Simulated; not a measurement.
# C3H9BrOSi at 3 levels of theory: results, times and hardware

C3H9BrOSi (SMILES CO[SiH](C)CBr) has 15 atoms, and is taken here as neutral and with spin multiplicity 1. A run at the CCSD(T)/def2-SVP level (151 basis functions) took 49 s, on 2 threads of an Intel Xeon Platinum 8488C (Sapphire Rapids). Every run below took under a minute.

Neighbour distances include: C–Br 1.98 Å, Si–O 1.66 Å, Si–C 1.87 to 1.90 Å, C–O 1.41 Å. Single points, run with an electronic-structure code. Hardware for each run: 2 threads of an Intel Xeon Platinum 8488C (Sapphire Rapids).
- MP2 (def2-TZVPP, 340 functions; 18 frozen orbitals): 14 s; energy −3056.36307 hartree, correlation energy −1.16186 hartree
- CCSD(T) (def2-SVP, 151 functions; 18 frozen orbitals): 49 s; energy −3055.58146 hartree, correlation energy −1.02917 hartree

No cost ratio is given, since the runs differ in settings.

Another geometry was used too. Neighbour distances include: C–Br 1.96 Å, Si–O 1.62 Å, Si–C 1.89 to 1.92 Å, C–O 1.40 Å. Single point, run with an electronic-structure code. Settings: def2-SVP (151 functions); no search from other starts. r²SCAN-D4 took 2.4 s on 2 threads of an Intel Xeon Platinum 8488C (Sapphire Rapids). Result: energy −3057.95525 hartree, HOMO–LUMO gap 5.58 eV.

The CCSD(T)/def2-SVP run was launched with `dft run input.yaml --threads 2 --pin off --max-ram 5220MiB --events-out events.jsonl --progress --plain --runs-dir runs`.

Times are wall-clock times, each measured once on a shared host, where other jobs can slow it. The times of the program are those of a development build of December 2026. Unless noted, its times include a search for a lower state from other starts. Results belong to these settings; their convergence is not shown here.
